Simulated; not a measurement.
# What HF and r²SCAN cost for C2H2FGa

C2H2FGa (SMILES C=[C][Ga+][F]) has 6 atoms, and is taken here with a charge of +1 and with spin multiplicity 2. A run at the r²SCAN-D4/def2-SVP level (84 basis functions) took 4.5 s, on 1 thread of an Intel Xeon Platinum 8259CL (Cascade Lake). Every run below took under ten seconds.

Neighbour distances: Ga–F 1.76 Å, Ga–C 2.12 Å, C–C 1.26 Å, C–H 1.09 to 1.10 Å. Single points, computed with an electronic-structure code. Settings: unrestricted. Hardware for each run: 1 thread of an Intel Xeon Platinum 8259CL (Cascade Lake).
- r²SCAN-D4 (def2-SVP, 84 functions; no search from other starts): 4.5 s; energy −2101.24817 hartree
- HF (STO-3G, 35 functions): 4.2 s; energy −2074.59874 hartree

No ratio is drawn from the two times, since the runs differ in settings. ⟨S²⟩ of the unrestricted determinant reaches 1.55, against 0.75 for a pure spin state.

The r²SCAN-D4/def2-SVP run was launched with `dft run input.yaml --threads 1 --pin off --max-ram 2610MiB --events-out events.jsonl --progress --plain --runs-dir runs`.

Times are wall-clock times, each measured once on a shared host, where other jobs can slow it. The times of the program are those of a development build of December 2026. Unless noted, its times include a search for a lower state from other starts. Results belong to these settings; their convergence is not shown here.
